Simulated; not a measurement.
# How long does r²SCAN take for SnSiH6O4?

SnSiH6O4 (SMILES O[SiH2]O.[H][O+]=[Sn-][OH]) has 12 atoms, and is taken here as neutral and with spin multiplicity 1. A run at the r²SCAN-D4/def2-SVP level (130 basis functions) needed 5.4 s, on 2 threads of an Arm Neoverse N1. Every run below took under ten seconds.

Neighbour distances: Sn–O 2.05 to 2.12 Å, Si–O 1.59 to 1.68 Å, Si–H 1.46 Å, O–H 0.95 to 0.99 Å. No bond of normal length joins SiH4O2 and SnH2O2, which come within 1.68 Å. Single points, computed with an electronic-structure code. Each run used 2 threads of an Arm Neoverse N1.
- r²SCAN-D4 (def2-SVP, 130 functions; no search from other starts; core potential): 5.4 s; energy −808.01100 hartree, HOMO–LUMO gap 4.85 eV
- HF (STO-3G, 62 functions): 1.2 s; energy −6547.75199 hartree

No cost ratio is given, since the runs differ in settings.

The r²SCAN-D4/def2-SVP run was launched with `dft run input.yaml --threads 2 --pin off --max-ram 6090MiB --events-out events.jsonl --progress --plain --runs-dir runs`.

Each time is the wall time of a single run on a host shared with other jobs, which makes it rough. The program was a development build of December 2026, and later builds may differ in speed. Unless noted, its times include a search for a lower state from other starts. Results belong to these settings; their convergence is not shown here.
